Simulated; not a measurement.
# Timings for BSiH4O2F: r²SCAN and r²SCAN0

BSiH4O2F has 9 atoms, and is taken here with a charge of +1 and with spin multiplicity 2. A run at the r²SCAN0/cc-pVDZ level (94 basis functions) took 6.0 s, on 2 threads of an Arm Neoverse V1.

Neighbour distances include: Si–F 1.61 Å, Si–O 1.64 Å, B–Si 2.03 Å, B–O 1.35 Å. Single points, computed with an electronic-structure code. Settings: unrestricted. Each one ran with 2 threads of an Arm Neoverse V1.
- r²SCAN-D3(BJ)-ATM (STO-3G, 33 functions; density fitting; scalar-relativistic; also forces): 9.5 s; energy −560.12123 hartree
- r²SCAN0 (cc-pVDZ, 94 functions): 6.0 s; energy −566.60398 hartree

No cost ratio is given, since the runs differ in settings.

The r²SCAN0/cc-pVDZ run was launched with `dft run in.yaml --threads 2 --pin off --events-out ev --progress --plain --max-ram 4352MiB`.

Times are wall-clock times, each measured once on a shared host, where other jobs can slow it. The program was a development build of December 2026, and later builds may differ in speed. Unless noted, its times include a search for a lower state from other starts. The results hold for the settings shown, and need not be converged.
